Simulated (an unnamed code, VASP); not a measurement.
Ga11O15: results and run times by method

The system is a slab of composition Ga11O15. A run at the r²SCAN+rVV10 level (26 atoms, 9×9×1 k mesh) needed 13 s in the unnamed code, on one NVIDIA H100 GPU and 4 threads of an AMD EPYC 7R13 (Zen 3).

Cell: 26 atoms, edges of 4.975, 4.975 and 32.914 Å, angles of 90°, 90° and 120°. Single point with forces, run with the unnamed code. Settings: plane waves to 500 eV with PAW (an earlier set); a 9×9×1 k mesh; no spin polarisation. r²SCAN+rVV10 took 13 s on one NVIDIA H100 GPU and 4 threads of an AMD EPYC 7R13 (Zen 3). Result: no gap, largest force 0.207 eV/Å.

Another structure of this composition: 26 atoms, edges of 5.058, 5.058 and 33.129 Å, angles of 90°, 90° and 120°. Single point with forces and stress, run with VASP 6.6.1. Settings: plane waves to 520 eV with PAW (Ga_d, O); a 9×9×1 k mesh; no spin polarisation; PBE. Result: no gap, largest force 0.067 eV/Å.

Each time is the wall time of a single run on a shared host, where other jobs can slow it. Other jobs may have used the GPU too. The unnamed code was a development build of December 2026, and later builds may differ in speed. The results hold for the settings shown, and need not be converged.
